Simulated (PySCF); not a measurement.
# How long does PBE0 take for C6H8S?

C6H8S (SMILES C#CC1(CS)CC1) has 15 atoms, and is taken here as neutral and with spin multiplicity 1. An NMR calculation at the PBE0/pcSseg-1 level (166 basis functions) took 52 s in PySCF, on 1 thread of an AMD EPYC.

Neighbour distances: C–S 1.83 Å, C–C 1.20 to 1.51 Å, S–H 1.33 Å, C–H 1.05 to 1.09 Å. NMR calculations with field gradients, computed with PySCF 2.14.0 (with in-house routines). Settings: pcSseg-1 (166 functions); density fitting.

| Method | Mean C shielding (ppm) | Mean H shielding (ppm) | HOMO–LUMO gap (eV) | Wall time | Hardware |
| --- | --- | --- | --- | --- | --- |
| HCTH407 | 141.1 | 30.28 | 5.30 | 33 s | 1 thread, Intel Xeon Platinum 8488C (Sapphire Rapids) |
| PBE0 | 143.1 | 30.34 | 7.50 | 52 s | 1 thread, AMD EPYC |

No cost ratio is given, since the runs differ in hardware and settings.

Each time is the wall time of a single run on a host shared with other jobs, which makes it rough. The results hold for the settings shown, and need not be converged.
